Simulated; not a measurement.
# Timings for C4H5ClN2S: HF and r²SCAN

C4H5ClN2S (SMILES CNc1sncc1Cl) has 13 atoms, and is taken here as neutral and with spin multiplicity 1. A run at the r²SCAN-D4/def2-SVP level (145 basis functions) needed 2.1 s, on 4 threads of an Arm Neoverse V1. Every run below took under ten seconds.

Neighbour distances include: C–Cl 1.73 Å, N–S 1.64 Å, C–S 1.74 Å, C–N 1.30 to 1.45 Å. Single points, run with an electronic-structure code. Hardware for each run: 4 threads of an Arm Neoverse V1.
- r²SCAN-D4 (def2-SVP, 145 functions; no search from other starts): 2.1 s; energy −1122.63580 hartree
- HF (STO-3G, 53 functions): 0.26 s; energy −1107.72693 hartree

No ratio is drawn from the two times, since the runs differ in settings.

The r²SCAN-D4/def2-SVP run was launched with `dft run input.yaml --threads 4 --pin off --max-ram 7830MiB --events-out events.jsonl --progress --plain --runs-dir runs`.

Times are wall-clock times, each measured once on a host shared with other jobs, which makes it rough. The program was a development build of December 2026, and later builds may differ in speed. Unless noted, its times include a search for a lower state from other starts. Results belong to these settings; their convergence is not shown here.
